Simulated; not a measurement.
CH8NPSi at 11 levels of theory: results, times and hardware

CH8NPSi (SMILES CN[SiH2]P) has 12 atoms, and is taken here as neutral and with spin multiplicity 1. A run at the CCSD(T)/def2-TZVPP level (258 basis functions) finished in 1.9 min, on 4 threads of an Arm Neoverse V2.

Neighbour distances include: Si–P 2.27 Å, Si–N 1.71 Å, C–N 1.45 Å, P–H 1.42 Å. Single points, run with an electronic-structure code. Each one ran with 4 threads of an Arm Neoverse V2.

Method      Basis                       Energy (hartree)  Correlation energy (hartree)  HOMO–LUMO gap (eV)  Dipole (D)  Wall time  Notes
LDA         def2-TZVPP (258 functions)  −725.29826        –                             4.77                –           1.3 s
revPBE-D4   def2-TZVPP (258 functions)  −728.46204        –                             4.92                –           2.0 s
B97M-V      def2-TZVPP (258 functions)  −728.42259        –                             5.37                –           10 s
r²SCAN-D4   def2-TZVPP (258 functions)  −728.48197        –                             5.48                1.42        4.9 s      also forces
HSE06-D4    def2-TZVPP (258 functions)  −728.21114        –                             6.18                –           3.3 s
PBE0-D4     def2-TZVPP (258 functions)  −728.23120        –                             6.95                –           3.1 s
r²SCAN0-D4  def2-TZVPP (258 functions)  −728.46535        –                             7.37                –           5.5 s
PBE-QIDH    def2-TZVPP (258 functions)  −728.03992        –                             –                   –           5.5 s      12 frozen orbitals
MP2         def2-QZVPP (494 functions)  −727.47272        −0.72296                      –                   –           23 s       12 frozen orbitals
RPA@PBE     def2-TZVPP (258 functions)  −727.86021        −1.18712                      –                   –           5.5 s      12 frozen orbitals
CCSD(T)     def2-TZVPP (258 functions)  −727.48757        −0.76177                      –                   –           1.9 min    12 frozen orbitals

On like hardware and at like settings, PBE-QIDH/def2-TZVPP took about 4.4 times as long as LDA/def2-TZVPP, RPA@PBE/def2-TZVPP about 4.4 times and CCSD(T)/def2-TZVPP about 92 times. No ratio to LDA/def2-TZVPP is drawn for r²SCAN-D4/def2-TZVPP or MP2/def2-QZVPP, since the runs differ in settings.

Neighbour distances at the start include: Si–P 2.30 Å, Si–N 1.74 Å, C–N 1.45 Å, P–H 1.44 Å. Geometry optimisations, run with an electronic-structure code.

Method     Basis                      Energy (hartree)  Dipole (D)  Wall time  Hardware
r²SCAN-D4  def2-SVP (104 functions)   −728.14775        1.49        1.7 min    1 thread, Arm Neoverse V2
PBE0-D4    def2-TZVP (184 functions)  −728.22835        1.41        36 s       4 threads, Arm Neoverse V2

No ratio is drawn from the two times, since the runs differ in hardware and settings.

The CCSD(T)/def2-TZVPP run was launched with:
    dft run in.yaml --threads 4 --pin off --events-out ev --progress --plain --max-ram 10444MiB

Times are wall-clock times, each measured once on a shared host, where other jobs can slow it. The program was a development build of December 2026, and later builds may differ in speed. Unless noted, its times include a search for a lower state from other starts. The results hold for the settings shown, and need not be converged.
